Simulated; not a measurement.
How long does HSE06 take for Ti5Sn3O16?

The system is a periodic cell of composition Ti5Sn3O16. A run at the HSE06 level (72 atoms, 1×1×1 k mesh) finished in 4.9 min, on 7 threads of an Arm Neoverse V2. Every run below took under ten minutes.

Cell: 72 atoms, space group P1, edges of 9.326, 9.341 and 9.146 Å, angles of 90°, 11.07 Å³ per atom. Single point with forces, populations and analysis of states, computed with an electronic-structure code. Settings: plane waves to 420 eV with PAW; a 1×1×1 k mesh; no spin polarisation. HSE06 took 4.9 min on 7 threads of an Arm Neoverse V2. Result: gap 3.81 eV, largest force 0.307 eV/Å.

Starting cell: 72 atoms, space group P1, edges of 9.318, 9.318 and 9.128 Å, angles of 90°, 11.01 Å³ per atom. Relaxation of the atoms and part of the cell, computed with an electronic-structure code. Further output: populations. Settings: plane waves to 420 eV with PAW; a 1×1×1 shifted k mesh; no spin polarisation; symmetry off. PBEsol took 1.9 min on 7 threads of an Arm Neoverse V2. Result: relaxed volume 11.07 Å³/atom, gap 2.38 eV.

Each time is the wall time of a single run on a shared host, where other jobs can slow it. The program was a development build of December 2026, and later builds may differ in speed. Gaps are read on the k mesh, which can miss the band edges. The results hold for the settings shown, and need not be converged.
